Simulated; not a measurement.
# CH5ClSi2 at 2 levels of theory: results, times and hardware

CH5ClSi2 has 9 atoms, and is taken here with a charge of +1 and with spin multiplicity 2. A run at the r²SCAN-D4/def2-SVP level (93 basis functions) finished in 1.6 s, on 2 threads of an Intel Xeon 6975P-C (Granite Rapids).

Neighbour distances include: Si–Cl 1.97 Å, Si–Si 2.44 Å, Si–C 1.89 Å, Si–H 1.46 to 1.47 Å. Single points, computed with an electronic-structure code. Settings: unrestricted. Each run used 2 threads of an Intel Xeon 6975P-C (Granite Rapids).
- r²SCAN-D4 (def2-SVP, 93 functions; no search from other starts): 1.6 s; energy −1079.54419 hartree
- HF (STO-3G, 37 functions): 0.14 s; energy −1065.94559 hartree

No cost ratio is given, since the runs differ in settings.

The r²SCAN-D4/def2-SVP run was launched with `dft run input.yaml --threads 2 --pin off --max-ram 4350MiB --events-out events.jsonl --progress --plain --runs-dir runs`.

Each time is the wall time of a single run on a shared host, where other jobs can slow it. The program was a development build of December 2026, and later builds may differ in speed. Unless noted, its times include a search for a lower state from other starts. Results belong to these settings; their convergence is not shown here.
